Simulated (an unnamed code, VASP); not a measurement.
# How long does HSE06 take for Ga4P3N?

The system is a periodic cell of composition Ga4P3N. A run at the HSE06 level (64 atoms, 1×1×1 shifted k mesh) needed 37 s in the unnamed code, on one NVIDIA H100 GPU and 4 threads of an AMD EPYC 7R13 (Zen 3).

Cell: 64 atoms, edges of 10.388 Å, angles of 90°, 17.51 Å³ per atom. Single point with forces, populations and analysis of states, computed with the unnamed code. Settings: plane waves to 420 eV with PAW; a 1×1×1 shifted k mesh; no spin polarisation; symmetry off. HSE06 took 37 s on one NVIDIA H100 GPU and 4 threads of an AMD EPYC 7R13 (Zen 3). Result: gap 2.48 eV, largest force 0.051 eV/Å.

The cell is the same as above. Single point with forces and stress, run with VASP 6.6.1. Settings: plane waves to 520 eV with PAW (Ga_d, N, P); a 1×1×1 shifted k mesh; no spin polarisation; symmetry off; PBEsol. Result: gap 1.60 eV, pressure −0.1 GPa, largest force 0.059 eV/Å.

The HSE06 run was launched with `dft run in.yaml --threads 4 --pin off --max-ram 42750MiB --runs-dir r --events-out ev --progress --plain --backend cuda --devices 0, --max-vram 37GiB`.

Times are wall-clock times, each measured once on a host shared with other jobs, which makes it rough. Other jobs may have used the GPU too. The unnamed code was a development build of December 2026, and later builds may differ in speed. Gaps are read on the k mesh, which can miss the band edges. The results hold for the settings shown, and need not be converged.
